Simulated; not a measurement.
The cost of calculations on WNH2O2F

WNH2O2F has 7 atoms, and is taken here with a charge of −1 and with spin multiplicity 2. A run at the PBE0/def2-TZVPD level (218 basis functions) needed 19 s, on 2 threads of an Arm Neoverse V1. Every run below took under a minute.

Neighbour distances: W–F 1.86 Å, W–O 1.70 Å, W–N 1.93 Å, N–H 1.01 Å. Single point, computed with an electronic-structure code. Settings: def2-SVP (98 functions); restricted open-shell; density fitting; core potential. B3LYP-D3(BJ)-ATM took 8.5 s on 4 threads of an Intel Xeon Platinum 8488C (Sapphire Rapids). Result: energy −373.29825 hartree.

Another geometry was used too. Neighbour distances: W–F 1.87 Å, W–O 1.70 Å, W–N 1.93 Å, N–H 1.02 Å. Single point, run with an electronic-structure code. Settings: def2-TZVPD (218 functions); unrestricted; no search from other starts; core potential. PBE0 took 19 s on 2 threads of an Arm Neoverse V1. Result: energy −373.34839 hartree.

The PBE0/def2-TZVPD run was launched with:
    dft run input.yaml --threads 2 --pin off --max-ram 5220MiB --events-out events.jsonl --progress --plain --runs-dir runs

Times are wall-clock times, each measured once on a shared host, where other jobs can slow it. The program was a development build of December 2026, and later builds may differ in speed. Unless noted, its times include a search for a lower state from other starts. The results hold for the settings shown, and need not be converged.
